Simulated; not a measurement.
# How long does HSE06 take for C?

The system is a periodic cell of composition C. A run at the HSE06 level (54 atoms, 1×1×1 shifted k mesh) needed 11 s, on one NVIDIA H100 GPU and 2 threads of an AMD EPYC 7R13 (Zen 3). Every run below took under a minute.

Cell: 54 atoms, space group Fd-3m, edges of 7.539 Å, angles of 60°, 5.61 Å³ per atom. Single points with forces, populations and analysis of states, computed with an electronic-structure code. Settings: a 1×1×1 shifted k mesh; no spin polarisation; symmetry off. Each run used one NVIDIA H100 GPU and 2 threads of an AMD EPYC 7R13 (Zen 3).

| Method | Basis | Gap (eV) | Largest force (eV/Å) | Wall time | Notes |
| --- | --- | --- | --- | --- | --- |
| PBEsol | PAW, 420 eV | 4.82 | 0.209 | 4.8 s | also stress |
| r²SCAN | PAW, 500 eV | 5.22 | 0.201 | 5.5 s |  |
| HSE06 | PAW, 420 eV | – | 0.225 | 11 s |  |

No ratio to PBEsol is drawn for r²SCAN or HSE06, since the runs differ in settings. At one k point in this cell, the results of HSE06 may be off.

The HSE06 run was launched with `dft run in.yaml --threads 2 --pin off --max-ram 20900MiB --runs-dir r --events-out ev --progress --plain --backend cuda --devices 0, --max-vram 18GiB`.

Each time is the wall time of a single run on a shared host, where other jobs can slow it. Other jobs may have used the GPU too. The times of the program are those of a development build of December 2026. Gaps are read on the k mesh, which can miss the band edges. The 1×1×1 mesh is coarse, and a denser one would cost more. The results hold for the settings shown, and need not be converged.
